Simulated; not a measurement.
What BHLYP and B3LYP cost for C2H8AlClSSi

C2H8AlClSSi (SMILES C[Si](S)(Cl)[CH2][AlH2]) has 14 atoms, and is taken here as neutral and with spin multiplicity 1. A geometry optimisation at the B3LYP-D4/6-31G* level (122 basis functions) needed 2.8 min, on 2 threads of an Arm Neoverse V2.

Neighbour distances at the start include: Si–Cl 2.04 Å, Si–S 2.13 Å, Si–C 1.86 to 1.90 Å, Al–C 2.01 Å. Geometry optimisations, run with an electronic-structure code.

Method    Basis                   Energy (hartree)  Dipole (D)  Wall time  Hardware                    Notes
B3LYP-D4  6-31G* (122 functions)  −1471.46968       3.62        2.8 min    2 threads, Arm Neoverse V2
BHLYP-D4  STO-3G (54 functions)   −1454.84559       3.35        2.0 min    1 thread, Arm Neoverse V2   no search from other starts

No cost ratio is given, since the runs differ in hardware and settings.

The B3LYP-D4/6-31G* run was launched with:
    dft run input.yaml --threads 2 --pin off --max-ram 3072MiB --backend cpu --events-out ev --progress --plain --runs-dir out

Times are wall-clock times, each measured once on a host shared with other jobs, which makes it rough. The times of the program are those of a development build of December 2026. Unless noted, its times include a search for a lower state from other starts. Results belong to these settings; their convergence is not shown here.
